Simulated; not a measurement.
# Timings for AgInSe2: PBE and r²SCAN

The system is a crystal of composition AgInSe2. A run at the r²SCAN level (4 atoms, 8×8×8 k mesh) needed 16 s, on 2 threads of an Arm Neoverse V2.

Cell: 4 atoms, space group R-3m, edges of 7.011 Å, angles of 32.9°, 22.57 Å³ per atom. Single points with forces, stress and bands on a path, computed with an electronic-structure code. Settings: an 8×8×8 k mesh; no spin polarisation. Each run used 2 threads of an Arm Neoverse V2.

| Method | Basis | Gap (eV) | Pressure (GPa) | Largest force (eV/Å) | Wall time |
| --- | --- | --- | --- | --- | --- |
| PBE | PAW, 420 eV | none | 1.8 | 0.241 | 5.6 s |
| r²SCAN | PAW, 500 eV | none | 0.0 | 0.015 | 16 s |

No cost ratio is given, since the runs differ in settings.

The r²SCAN run was launched with `dft run input.yaml --threads 2 --pin off --max-ram 2211MiB --backend cpu --events-out ev --progress --plain --runs-dir out`.

Times are wall-clock times, each measured once on a shared host, where other jobs can slow it. The program was a development build of December 2026, and later builds may differ in speed. The results hold for the settings shown, and need not be converged.
